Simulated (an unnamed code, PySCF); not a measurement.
# CH7ClSi2 at 13 levels of theory: results, times and hardware

CH7ClSi2 (SMILES [SiH3]C([SiH3])Cl) has 11 atoms, and is taken here as neutral and with spin multiplicity 1. A run at the CCSD(T)/def2-TZVPP level (255 basis functions) finished in 2.0 min in the unnamed code, on 4 threads of an Arm Neoverse V1.

Neighbour distances: C–Cl 1.80 Å, Si–C 1.88 Å, Si–H 1.48 to 1.49 Å, C–H 1.09 Å. Single points, computed with the unnamed code. Each one ran with 4 threads of an Arm Neoverse V1.

| Method | Basis | Energy (hartree) | Correlation energy (hartree) | HOMO–LUMO gap (eV) | Dipole (D) | Wall time | Notes |
| --- | --- | --- | --- | --- | --- | --- | --- |
| BLYP-D4 | def2-TZVPP (255 functions) | −1081.51366 | – | 5.47 | – | 2.6 s |  |
| revPBE-D4 | def2-TZVPP (255 functions) | −1081.34375 | – | 5.50 | – | 2.6 s |  |
| B97M-V | def2-TZVPP (255 functions) | −1081.26991 | – | 6.06 | – | 11 s |  |
| r²SCAN-D4 | def2-TZVPP (255 functions) | −1081.42766 | – | 6.00 | 1.36 | 6.5 s | also forces |
| HSE06-D4 | def2-TZVPP (255 functions) | −1081.07075 | – | 6.93 | – | 4.3 s |  |
| PBE0-D4 | def2-TZVPP (255 functions) | −1081.09537 | – | 7.71 | – | 4.0 s |  |
| r²SCANh-D4 | def2-TZVPP (255 functions) | −1081.42254 | – | 6.83 | – | 7.5 s |  |
| B2PLYP | def2-TZVPP (255 functions) | −1081.12173 | – | – | – | 6.5 s | 16 frozen orbitals |
| MP2 | def2-QZVPP (477 functions) | −1080.05400 | −0.67130 | – | – | 28 s | 16 frozen orbitals |
| RPA@PBE | def2-TZVPP (255 functions) | −1080.42214 | −1.13011 | – | – | 5.5 s | 16 frozen orbitals |
| CCSD(T) | def2-TZVPP (255 functions) | −1080.06504 | −0.71520 | – | – | 2.0 min | 16 frozen orbitals |

On like hardware and at like settings, B2PLYP/def2-TZVPP took about 2.5 times as long as BLYP-D4/def2-TZVPP, RPA@PBE/def2-TZVPP about 2.2 times and CCSD(T)/def2-TZVPP about 48 times. No ratio to BLYP-D4/def2-TZVPP is drawn for r²SCAN-D4/def2-TZVPP or MP2/def2-QZVPP, since the runs differ in settings.

Another geometry was used too. Neighbour distances: C–Cl 1.81 Å, Si–C 1.89 Å, Si–H 1.49 to 1.50 Å, C–H 1.10 Å. NMR calculations, computed with PySCF 2.14.0 (with in-house routines). Settings: pcSseg-2 (263 functions); density fitting. Each run used 1 thread of an Arm Neoverse V2.

| Method | Mean C shielding (ppm) | Mean H shielding (ppm) | HOMO–LUMO gap (eV) |
| --- | --- | --- | --- |
| PBE | 152.0 | 27.10 | 5.41 |
| B3LYP | 152.0 | 27.47 | 7.18 |

The CCSD(T)/def2-TZVPP run was launched with `dft run in.yaml --threads 4 --pin off --events-out ev --progress --plain --max-ram 10444MiB`.

Times are wall-clock times, each measured once on a shared host, where other jobs can slow it. The unnamed code was a development build of December 2026, and later builds may differ in speed. Unless noted, its times include a search for a lower state from other starts. Results belong to these settings; their convergence is not shown here.
